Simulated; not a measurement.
# C5H6OS: results and run times by method

C5H6OS (SMILES C#CC1(S)COC1) has 13 atoms, and is taken here as neutral and with spin multiplicity 1. A run at the CCSD(T)/def2-SVP level (132 basis functions) finished in 84 s, on 2 threads of an AMD EPYC (Zen 3). Every run below took under five minutes.

Neighbour distances include: C–S 1.85 Å, C–O 1.43 Å, C–C 1.21 to 1.56 Å, S–H 1.35 Å. Single points, computed with an electronic-structure code. Each run used 2 threads of an AMD EPYC (Zen 3).
- MP2 (def2-TZVPP, 312 functions; 11 frozen orbitals): 44 s; energy −666.42462 hartree, correlation energy −1.20676 hartree
- CCSD(T) (def2-SVP, 132 functions; 11 frozen orbitals): 84 s; energy −665.83748 hartree, correlation energy −1.06374 hartree

No cost ratio is given, since the runs differ in settings.

Another geometry was used too. Neighbour distances include: C–S 1.84 Å, C–O 1.43 Å, C–C 1.20 to 1.54 Å, S–H 1.33 Å. Single point, run with an electronic-structure code. Settings: def2-SVP (132 functions); no search from other starts. r²SCAN-D4 took 9.7 s on 2 threads of an AMD EPYC (Zen 3). Result: energy −666.92281 hartree, HOMO–LUMO gap 5.17 eV.

The CCSD(T)/def2-SVP run was launched with `dft run input.yaml --threads 2 --pin off --max-ram 5220MiB --events-out events.jsonl --progress --plain --runs-dir runs`.

Times are wall-clock times, each measured once on a shared host, where other jobs can slow it. The times of the program are those of a development build of December 2026. Unless noted, its times include a search for a lower state from other starts. The results hold for the settings shown, and need not be converged.
